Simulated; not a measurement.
# Timings for Hf8CO15: PBE, HSE06 and more

The system is a supercell of composition Hf8CO15 with a charge of −2 per cell. A run at the HSE06 level (24 atoms, 1×1×1 shifted k mesh) needed 29 s, on 8 threads of an Arm Neoverse V1, building on an earlier run.

Cell: 24 atoms, edges of 7.192, 7.352 and 7.330 Å, angles of 58.7°, 60.8° and 60.5°, 11.41 Å³ per atom. Single points with forces, run with an electronic-structure code. Settings: a 1×1×1 shifted k mesh; no spin polarisation. Each run used 8 threads of an Arm Neoverse V1.

| Method | Basis | Gap (eV) | Largest force (eV/Å) | Wall time | Notes |
| --- | --- | --- | --- | --- | --- |
| PBE | PAW (an earlier set), 550 eV | 2.58 | 0.011 | 4.0 s |  |
| r²SCAN | PAW (an earlier set), 500 eV | 2.87 | 0.113 | 5.3 s |  |
| HSE06 | PAW (an earlier set), 420 eV | 3.68 | 0.154 | 29 s | started from an earlier run; also populations and analysis of states |

No ratio to PBE is drawn for r²SCAN or HSE06, since the runs differ in settings. At one k point in this cell, the results of HSE06 may be off.

The HSE06 run was launched with `dft run input.yaml --threads 8 --pin off --max-ram 18841MiB --backend cpu --events-out ev --progress --plain --runs-dir out`.

Each time is the wall time of a single run on a shared host, where other jobs can slow it. The times of the program are those of a development build of December 2026. Gaps lie between the cell's highest filled and lowest empty level on the k mesh. The 1×1×1 mesh is coarse, and a denser one would cost more. Results belong to these settings; their convergence is not shown here.
